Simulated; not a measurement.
# LuCo2Ge2 at 2 levels of theory: results, times and hardware

The system is a crystal of composition LuCo2Ge2. A run at the r²SCAN level (5 atoms, 5×5×5 k mesh) finished in 11 s, on 1 thread of an Intel Xeon 6975P-C (Granite Rapids).

Starting cell: 5 atoms, space group I4/mmm, edges of 5.733 Å, angles of 140°, 140° and 57.9°, 15.45 Å³ per atom. Relaxation of cell and atoms, computed with an electronic-structure code. Settings: plane waves to 420 eV with PAW; a 14×14×14 k mesh; no spin polarisation. PBE took 3.9 min on 1 thread of an Arm Neoverse V1. Result: relaxed volume 15.45 Å³/atom, no gap.

Another cell: 5 atoms, space group I4/mmm, edges of 3.978, 3.978 and 5.586 Å, angles of 69.1°, 69.1° and 90°, 15.27 Å³ per atom. Single point with forces, stress and fields on a grid, computed with an electronic-structure code. Settings: plane waves to 500 eV with PAW; a 5×5×5 k mesh; no spin polarisation. r²SCAN took 11 s on 1 thread of an Intel Xeon 6975P-C (Granite Rapids). Result: no gap, pressure −1.5 GPa, largest force 0.309 eV/Å.

The r²SCAN run was launched with `dft run input.yaml --threads 1 --pin off --max-ram 2560MiB --backend cpu --events-out ev --progress --plain --runs-dir out`.

Times are wall-clock times, each measured once on a shared host, where other jobs can slow it. The times of the program are those of a development build of December 2026. Results belong to these settings; their convergence is not shown here.
